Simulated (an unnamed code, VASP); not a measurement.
# Cs2PtBr6 at 2 levels of theory: results, times and hardware

The system is a crystal of composition Cs2PtBr6. A relaxation of cell and atoms at the r²SCAN+rVV10 level (9 atoms, 6×6×4 k mesh) needed 2.9 min in the unnamed code, on 4 threads of an AMD EPYC (Zen 3).

Starting cell: 9 atoms, space group P-31m, edges of 8.013, 8.013 and 6.482 Å, angles of 90°, 90° and 120°, 40.05 Å³ per atom. Relaxation of cell and atoms, computed with the unnamed code. Settings: plane waves to 500 eV with PAW; a 6×6×4 k mesh; no spin polarisation. r²SCAN+rVV10 took 2.9 min on 4 threads of an AMD EPYC (Zen 3). Result: relaxed volume 40.10 Å³/atom, gap 1.83 eV.

The cell is the same as at the start above. Single point with forces and stress, computed with VASP 6.6.1. Settings: plane waves to 500 eV with PAW (Br, Cs_sv, Pt); a 6×6×4 k mesh; no spin polarisation; PBEsol with 1 MPI rank on an Intel Xeon (Emerald Rapids). Result: gap 1.54 eV, pressure 0.0 GPa.

The r²SCAN+rVV10 run was launched with `dft run input.yaml --threads 4 --pin off --max-ram 4608MiB --backend cpu --events-out ev --progress --plain --runs-dir out`.

Times are wall-clock times, each measured once on a shared host, where other jobs can slow it. The unnamed code was a development build of December 2026, and later builds may differ in speed. Gaps are read on the k mesh, which can miss the band edges. The results hold for the settings shown, and need not be converged.
